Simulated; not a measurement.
The cost of calculations on ZnSiNH4

ZnSiNH4 (SMILES [NH3+][Zn][SiH]) has 7 atoms, and is taken here with a charge of +1 and with spin multiplicity 3, which need not be its ground state. A run at the r²SCAN-D4/def2-SVP level (83 basis functions) needed 4.5 s, on 1 thread of an Intel Xeon Platinum 8259CL (Cascade Lake). Every run below took under a minute.

Neighbour distances: Zn–Si 2.48 Å, Zn–N 2.34 Å, Si–H 1.48 Å, N–H 1.02 Å. Single points, computed with an electronic-structure code. Settings: unrestricted. Each one ran with 1 thread of an Intel Xeon Platinum 8259CL (Cascade Lake).

Method     Basis                    Energy (hartree)  Wall time  Notes
r²SCAN-D4  def2-SVP (83 functions)  −2125.26009       4.5 s      no search from other starts
HF         STO-3G (36 functions)    −2098.92895       15 s

No ratio is drawn from the two times, since the runs differ in settings. ⟨S²⟩ of the unrestricted determinant reaches 3.23, against 2.00 for a pure spin state.

The r²SCAN-D4/def2-SVP run was launched with:
    dft run input.yaml --threads 1 --pin off --max-ram 2610MiB --events-out events.jsonl --progress --plain --runs-dir runs

Each time is the wall time of a single run on a host shared with other jobs, which makes it rough. The times of the program are those of a development build of December 2026. Unless noted, its times include a search for a lower state from other starts. The results hold for the settings shown, and need not be converged.
